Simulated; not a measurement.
# How long does HSE06 take for TiRe?

The system is a crystal of composition TiRe. A run at the HSE06 level (2 atoms, 4×4×4 k mesh) finished in 9.6 s, on 2 threads of an Intel Xeon 6975P-C (Granite Rapids). Every run below took under five minutes.

Starting cell: 2 atoms, space group Pm-3m, edges of 3.118 Å, angles of 90°, 15.16 Å³ per atom. Relaxations of cell and atoms, computed with an electronic-structure code. Settings: no spin polarisation. Hardware for each run: 1 thread of an Arm Neoverse N1.

| Method | Basis | k mesh | Relaxed volume (Å³/atom) | Gap (eV) | Wall time | Notes |
| --- | --- | --- | --- | --- | --- | --- |
| PBE | PAW, 420 eV | 14×14×14 | 15.15 | none | 26 s |  |
| PBEsol | PAW, 420 eV | 14×14×14 | 14.66 | none | 32 s |  |
| r²SCAN | PAW, 500 eV | 14×14×14 | 14.95 | none | 74 s | also fields on a grid |
| r²SCAN | PAW, 500 eV | 18×18×18 | 14.94 | none | 2.4 min |  |

No ratio to PBE is drawn for r²SCAN (14×14×14 mesh) or r²SCAN (18×18×18 mesh), since the runs differ in settings.

Another cell: 2 atoms, space group Pm-3m, edges of 3.139 Å, angles of 90°, 15.46 Å³ per atom. Single points with forces and stress, computed with an electronic-structure code. Settings: no spin polarisation.

| Method | Basis | k mesh | Gap (eV) | Pressure (GPa) | Wall time | Hardware | Notes |
| --- | --- | --- | --- | --- | --- | --- | --- |
| PBEsol | all-electron LAPW | 13×13×13 | none | −11.8 | 33 s | 1 thread, Arm Neoverse V1 | also bands on a path |
| HSE06 | PAW, 420 eV | 4×4×4 | none | −9.2 | 9.6 s | 2 threads, Intel Xeon 6975P-C (Granite Rapids) | also DOS, Bader charges, populations and fields on a grid |

No cost ratio is given, since the runs differ in hardware and settings.

The HSE06 run was launched with `dft run input.yaml --threads 2 --pin off --max-ram 5120MiB --backend cpu --events-out ev --progress --plain --runs-dir out`.

Times are wall-clock times, each measured once on a shared host, where other jobs can slow it. The program was a development build of December 2026, and later builds may differ in speed. The 4×4×4 mesh is coarse, and a denser one would cost more. Results belong to these settings; their convergence is not shown here.
